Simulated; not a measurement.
# How long does CCSD(T) take for CH4ClGe?

CH4ClGe (SMILES [CH2][GeH2][Cl]) has 7 atoms, and is taken here as neutral and with spin multiplicity 2. A run at the CCSD(T)/def2-TZVPP level (177 basis functions) took 1.7 min, on 4 threads of an AMD EPYC 7B13 (Zen 3). Every run below took under five minutes.

Neighbour distances: Ge–Cl 2.17 Å, Ge–C 1.91 Å, Ge–H 1.53 Å, C–H 1.08 Å. Single points, computed with an electronic-structure code. Settings: unrestricted. Each one ran with 4 threads of an AMD EPYC 7B13 (Zen 3).

| Method | Basis | Energy (hartree) | Correlation energy (hartree) | Dipole (D) | Wall time | Notes |
| --- | --- | --- | --- | --- | --- | --- |
| BLYP-D4 | def2-TZVPP (177 functions) | −2577.75431 | – | – | 1.8 s |  |
| revPBE-D4 | def2-TZVPP (177 functions) | −2577.47556 | – | – | 1.8 s |  |
| B97M-V | def2-TZVPP (177 functions) | −2577.21579 | – | – | 7.0 s |  |
| r²SCAN-D4 | def2-TZVPP (177 functions) | −2577.66014 | – | 2.31 | 4.2 s | also forces |
| BHLYP-D4 | def2-TZVPP (177 functions) | −2577.68449 | – | – | 2.9 s |  |
| HSE06-D4 | def2-TZVPP (177 functions) | −2577.25011 | – | – | 3.2 s |  |
| PBE0-D4 | def2-TZVPP (177 functions) | −2577.26035 | – | – | 3.0 s |  |
| PBE-QIDH | def2-TZVPP (177 functions) | −2576.84074 | – | – | 3.8 s | 15 frozen orbitals |
| MP2 | def2-QZVPP (336 functions) | −2576.03129 | −0.88109 | – | 12 s | 15 frozen orbitals |
| RPA@PBE | def2-TZVPP (177 functions) | −2576.03077 | −0.98835 | – | 4.9 s | 15 frozen orbitals |
| CCSD(T) | def2-TZVPP (177 functions) | −2575.74478 | −0.65128 | – | 1.7 min | 15 frozen orbitals |

No ratio to BLYP-D4/def2-TZVPP is drawn for the higher levels, because of different settings or searches for a lower state.

The CCSD(T)/def2-TZVPP run was launched with `dft run in.yaml --threads 4 --pin off --events-out ev --progress --plain --max-ram 10444MiB`.

Each time is the wall time of a single run on a host shared with other jobs, which makes it rough. The times of the program are those of a development build of December 2026. Unless noted, its times include a search for a lower state from other starts. Results belong to these settings; their convergence is not shown here.
